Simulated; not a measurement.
# How long does CCSD(T) take for C3H7AlO?

C3H7AlO has 12 atoms, and is taken here as neutral and with spin multiplicity 1. A run at the CCSD(T)/def2-TZVPP level (264 basis functions) needed 40 s, on 4 threads of an Intel Xeon 6975P-C (Granite Rapids).

Neighbour distances include: Al–O 1.95 Å, Al–C 1.96 Å, C–O 1.44 to 1.59 Å, C–C 1.46 to 1.49 Å. Single points, run with an electronic-structure code. Each run used 4 threads of an Intel Xeon 6975P-C (Granite Rapids).

| Method | Basis | Energy (hartree) | Correlation energy (hartree) | HOMO–LUMO gap (eV) | Dipole (D) | Wall time | Notes |
| --- | --- | --- | --- | --- | --- | --- | --- |
| PBE-D4 | def2-TZVPP (264 functions) | −435.84044 | – | 5.34 | 2.55 | 1.6 s | also forces |
| r²SCAN-D4 | def2-TZVPP (264 functions) | −436.07926 | – | 6.01 | 2.62 | 2.3 s | also forces |
| PBE0-D4 | def2-TZVPP (264 functions) | −435.87821 | – | 7.46 | – | 1.7 s |  |
| ωB97M-V | def2-TZVPP (264 functions) | −436.11089 | – | 11.23 | 2.60 | 5.5 s | also forces |
| ωB97X-V | def2-TZVPP (264 functions) | −436.11764 | – | 11.72 | – | 3.9 s |  |
| B2PLYP | def2-TZVPP (264 functions) | −435.93518 | – | – | – | 3.3 s | 9 frozen orbitals |
| MP2 | def2-QZVPP (508 functions) | −435.38488 | −0.88493 | – | – | 14 s | 9 frozen orbitals |
| CCSD(T) | def2-TZVPP (264 functions) | −435.38730 | −0.90359 | – | – | 40 s | 9 frozen orbitals |

With matching settings and hardware, r²SCAN-D4/def2-TZVPP took about 1.4 times as long as PBE-D4/def2-TZVPP, and ωB97M-V/def2-TZVPP about 3.4 times. No ratio to PBE-D4/def2-TZVPP is drawn for the other higher levels, since the runs differ in settings.

The CCSD(T)/def2-TZVPP run was launched with `dft run in.yaml --threads 4 --pin off --events-out ev --progress --plain --max-ram 10444MiB`.

Each time is the wall time of a single run on a shared host, where other jobs can slow it. The times of the program are those of a development build of December 2026. Unless noted, its times include a search for a lower state from other starts. Results belong to these settings; their convergence is not shown here.
